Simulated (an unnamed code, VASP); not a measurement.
# Ta2C at 2 levels of theory: results, times and hardware

The system is a crystal of composition Ta2C. A relaxation of cell and atoms at the r²SCAN level (6 atoms, 6×6×6 k mesh) took 30 s in the unnamed code, on 2 threads of an Arm Neoverse V2.

Starting cell: 6 atoms, space group I4/mcm, edges of 4.770 Å, angles of 104.5°, 104.5° and 119.9°, 13.57 Å³ per atom. Relaxation of cell and atoms, computed with the unnamed code. Settings: plane waves to 500 eV with PAW; a 6×6×6 k mesh; no spin polarisation. r²SCAN took 30 s on 2 threads of an Arm Neoverse V2. Result: relaxed volume 12.92 Å³/atom, no gap.

Starting cell: 6 atoms, space group I4/mcm, edges of 4.633 Å, angles of 107.5°, 107.5° and 113.5°, 12.71 Å³ per atom. Relaxation of cell and atoms, computed with VASP 6.6.1. Settings: plane waves to 600 eV with PAW (C, Ta_pv); a 10×10×10 k mesh; no spin polarisation; PBEsol with 1 MPI rank on an AMD EPYC 7R13 (Zen 3). Result: relaxed volume 12.74 Å³/atom, no gap.

The r²SCAN run was launched with `dft run input.yaml --threads 2 --pin off --max-ram 5120MiB --backend cpu --events-out ev --progress --plain --runs-dir out`.

Each time is the wall time of a single run on a host shared with other jobs, which makes it rough. The unnamed code was a development build of December 2026, and later builds may differ in speed. Results belong to these settings; their convergence is not shown here.
